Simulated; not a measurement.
# The cost of calculations on BSiHCl

BSiHCl has 4 atoms, and is taken here as neutral and with spin multiplicity 4, which need not be its ground state. A run at the CCSDT(Q)/cc-pVDZ level (55 basis functions) needed 80 s, on 1 thread of an Intel Xeon Platinum 8259CL (Cascade Lake). Every run below took under five minutes.

Neighbour distances: Si–Cl 2.04 Å, B–Si 2.01 Å, Si–H 1.49 Å. Single points, computed with an electronic-structure code.

| Method | Basis | Energy (hartree) | Correlation energy (hartree) | Dipole (D) | Wall time | Hardware | Notes |
| --- | --- | --- | --- | --- | --- | --- | --- |
| PBE | cc-pVDZ (55 functions) | −774.61345 | – | – | 1.6 s | 1 thread, Intel Xeon Platinum 8259CL (Cascade Lake) | unrestricted |
| r²SCAN | cc-pVDZ (55 functions) | −774.92713 | – | 1.15 | 3.8 s | 1 thread, Intel Xeon Platinum 8259CL (Cascade Lake) | unrestricted; also forces |
| HF | cc-pVDZ (55 functions) | −773.59030 | – | – | 1.5 s | 1 thread, Intel Xeon Platinum 8259CL (Cascade Lake) | unrestricted |
| B3LYP | cc-pVDZ (55 functions) | −775.02137 | – | – | 2.3 s | 1 thread, Intel Xeon Platinum 8259CL (Cascade Lake) | unrestricted |
| r²SCANh | cc-pVDZ (55 functions) | −774.92335 | – | – | 3.5 s | 1 thread, Intel Xeon Platinum 8259CL (Cascade Lake) | unrestricted |
| ωB97X-V | cc-pVDZ (55 functions) | −774.85593 | – | – | 8.5 s | 1 thread, Intel Xeon Platinum 8259CL (Cascade Lake) | unrestricted |
| B2PLYP | cc-pVDZ (55 functions) | −774.68223 | – | – | 2.8 s | 1 thread, Intel Xeon Platinum 8259CL (Cascade Lake) | 11 frozen orbitals; unrestricted |
| MP2 | cc-pVDZ (55 functions) | −773.84229 | −0.25204 | – | 0.63 s | 1 thread, Intel Xeon Platinum 8259CL (Cascade Lake) | 11 frozen orbitals; unrestricted; density fitting |
| RPA@PBE | cc-pVDZ (55 functions) | −774.03308 | −0.47091 | – | 2.1 s | 1 thread, Intel Xeon Platinum 8259CL (Cascade Lake) | 11 frozen orbitals; unrestricted |
| MRCISD+Q(9,7) | 6-31G (37 functions) | −773.61156 | – | – | 5.5 s | 1 thread, Intel Xeon Platinum 8259CL (Cascade Lake) | frozen core; restricted open-shell |
| CCSD | cc-pVDZ (55 functions) | −773.88025 | −0.28995 | – | 4.0 s | 1 thread, Intel Xeon Platinum 8259CL (Cascade Lake) | 11 frozen orbitals; unrestricted |
| CCSD(T) | cc-pVDZ (55 functions) | −773.88921 | −0.29891 | – | 12 s | 1 thread, Intel Xeon Platinum 8259CL (Cascade Lake) | 11 frozen orbitals; unrestricted; also forces |
| CCSD(T) | cc-pVTZ (112 functions) | −774.01688 | −0.39137 | – | 19 s | 1 × NVIDIA H100 + 2 threads, AMD EPYC 7R13 (Zen 3) | 11 frozen orbitals; unrestricted |
| CCSDT(Q) | cc-pVDZ (55 functions) | −773.89155 | −0.30124 | – | 80 s | 1 thread, Intel Xeon Platinum 8259CL (Cascade Lake) | 11 frozen orbitals; unrestricted |

No ratio to PBE/cc-pVDZ is drawn for the higher levels, because of different hardware or settings or searches for a lower state. CCSDT(Q)/cc-pVDZ lies 2.34 millihartree below CCSD(T)/cc-pVDZ.

The CCSDT(Q)/cc-pVDZ run was launched with `dft run in.yaml --threads 1 --pin off --events-out ev --progress --plain --max-ram 2393MiB`.

Times are wall-clock times, each measured once on a host shared with other jobs, which makes it rough. Other jobs may have used the GPU too. The program was a development build of December 2026, and later builds may differ in speed. Unless noted, its times include a search for a lower state from other starts. Results belong to these settings; their convergence is not shown here.
